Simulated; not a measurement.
# C4H8CuN4: results and run times by method

C4H8CuN4 has 17 atoms, and is taken here with a charge of +1 and with spin multiplicity 3, which need not be its ground state. A run at the PBE0-D4/def2-TZVP level (341 basis functions) took 2.2 min, on 4 threads of an Arm Neoverse V2. Every run below took under five minutes.

Neighbour distances include: Cu–N 2.15 Å, Cu–C 1.94 Å, C–N 1.18 to 1.47 Å, C–C 1.53 Å. Single points, run with an electronic-structure code. Settings: def2-TZVP (341 functions); unrestricted; no search from other starts. Each run used 4 threads of an Arm Neoverse V2.
- BLYP-D4 (started from an earlier run): 37 s; energy −2016.57953 hartree
- PBE-D4 (started from an earlier run): 17 s; energy −2015.87919 hartree
- PBE0-D4: 2.2 min; energy −2015.85839 hartree

No ratio to PBE-D4 is drawn for PBE0-D4, since the runs differ in settings.

The PBE0-D4 run was launched with `dft run in.yaml --threads 4 --pin off --events-out ev --progress --plain --max-ram 6963MiB`.

Each time is the wall time of a single run on a shared host, where other jobs can slow it. The times of the program are those of a development build of December 2026. Results belong to these settings; their convergence is not shown here.
